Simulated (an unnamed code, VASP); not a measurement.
# The cost of calculations on Sn2Si

The system is a crystal of composition Sn2Si. A run at the HSE06 level (6 atoms, 6×6×2 k mesh) took 2.4 min in the unnamed code, on 4 threads of an AMD EPYC 7R43 (Zen 3).

Cell: 6 atoms, space group P3m1, edges of 4.389, 4.389 and 10.746 Å, angles of 90°, 90° and 120°, 29.88 Å³ per atom. Single points with forces, stress and bands on a path, run with the unnamed code. Settings: no spin polarisation. Hardware for each run: 4 threads of an AMD EPYC 7R43 (Zen 3).
- PBE (plane waves to 420 eV with PAW; 6×6×4 mesh): 9.5 s; no gap, pressure 1.6 GPa, largest force 0.094 eV/Å
- r²SCAN (plane waves to 500 eV with PAW; 6×6×4 mesh): 8.3 s; no gap, pressure 0.0 GPa, largest force 0.032 eV/Å
- HSE06 (plane waves to 420 eV with PAW; 6×6×2 mesh): 2.4 min; gap 0.01 eV, pressure −0.4 GPa, largest force 0.101 eV/Å

No ratio to PBE is drawn for r²SCAN or HSE06, since the runs differ in settings.

Starting cell: 6 atoms, space group P3m1, edges of 4.435, 4.435 and 10.855 Å, angles of 90°, 90° and 120°, 30.82 Å³ per atom. Relaxation of cell and atoms, run with VASP 6.6.1. Settings: plane waves to 550 eV with PAW (Si, Sn_d); a 6×6×2 k mesh; no spin polarisation. r²SCAN result: relaxed volume 29.85 Å³/atom, no gap.

r²SCAN includes a first relaxation with PBE.

The HSE06 run was launched with `dft run input.yaml --threads 4 --pin off --max-ram 6451MiB --backend cpu --events-out ev --progress --plain --runs-dir out`.

Each time is the wall time of a single run on a host shared with other jobs, which makes it rough. The unnamed code was a development build of December 2026, and later builds may differ in speed. Gaps are read on the k mesh, which can miss the band edges. Results belong to these settings; their convergence is not shown here.
